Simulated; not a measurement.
# What r²SCAN and CCSD(T) cost for C5H5BrN2

C5H5BrN2 (SMILES C=Cn1cnc(Br)c1) has 13 atoms, and is taken here as neutral and with spin multiplicity 1. A run at the CCSD(T)/def2-SVP level (155 basis functions) needed 2.7 min, on 2 threads of an Intel Xeon at 2.5 GHz (Skylake/Cascade Lake). Every run below took under five minutes.

Neighbour distances: C–Br 1.87 Å, C–N 1.31 to 1.40 Å, C–C 1.34 to 1.38 Å, C–H 1.09 Å. Single points, run with an electronic-structure code. Each run used 2 threads of an Intel Xeon at 2.5 GHz (Skylake/Cascade Lake).

| Method | Basis | Energy (hartree) | Correlation energy (hartree) | Wall time | Notes |
| --- | --- | --- | --- | --- | --- |
| MP2 | def2-TZVPP (335 functions) | −2875.09996 | −1.46738 | 60 s | 16 frozen orbitals |
| CCSD(T) | def2-SVP (155 functions) | −2874.27242 | −1.29217 | 2.7 min | 16 frozen orbitals |

No cost ratio is given, since the runs differ in settings.

Another geometry was used too. Neighbour distances: C–Br 1.87 Å, C–N 1.30 to 1.39 Å, C–C 1.32 to 1.37 Å, C–H 1.07 to 1.08 Å. Single point, computed with an electronic-structure code. Settings: def2-SVP (155 functions); no search from other starts. r²SCAN-D4 took 6.9 s on 2 threads of an Intel Xeon at 2.5 GHz (Skylake/Cascade Lake). Result: energy −2876.45189 hartree, HOMO–LUMO gap 3.95 eV.

The CCSD(T)/def2-SVP run was launched with `dft run input.yaml --threads 2 --pin off --max-ram 5220MiB --events-out events.jsonl --progress --plain --runs-dir runs`.

Each time is the wall time of a single run on a shared host, where other jobs can slow it. The times of the program are those of a development build of December 2026. Unless noted, its times include a search for a lower state from other starts. The results hold for the settings shown, and need not be converged.
